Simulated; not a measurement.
# Timings for CH6BrGa: r²SCAN and B3LYP

CH6BrGa has 9 atoms, and is taken here as neutral and with spin multiplicity 1. A geometry optimisation at the B3LYP-D4/def2-SVP level (108 basis functions) took 22 s, on 2 threads of an AMD EPYC 9R45 (Zen 5). Every run below took under a minute.

Neighbour distances at the start: Ga–C 1.97 Å, Br–H 1.51 Å, Ga–H 1.57 to 1.58 Å, C–H 1.10 Å. No bond of normal length joins CH5Ga and HBr, which come within 1.86 Å. Geometry optimisation, computed with an electronic-structure code. Settings: def2-SVP (108 functions). B3LYP-D4 took 22 s on 2 threads of an AMD EPYC 9R45 (Zen 5). Result: energy −4540.21088 hartree, dipole 1.85 D.

Neighbour distances at the start: Ga–C 1.98 Å, Br–H 1.51 Å, Ga–H 1.57 Å, C–H 1.09 to 1.10 Å. No bond of normal length joins CH5Ga and HBr, which come within 2.11 Å. Geometry optimisation, computed with an electronic-structure code. Settings: def2-mTZVP (109 functions). r²SCAN-D4 took 20 s on 4 threads of an Arm Neoverse V1. Result: energy −4540.65319 hartree, dipole 2.28 D.

The B3LYP-D4/def2-SVP run was launched with `dft run input.yaml --threads 2 --pin off --max-ram 3072MiB --backend cpu --events-out ev --progress --plain --runs-dir out`.

Each time is the wall time of a single run on a host shared with other jobs, which makes it rough. The times of the program are those of a development build of December 2026. Unless noted, its times include a search for a lower state from other starts. The results hold for the settings shown, and need not be converged.
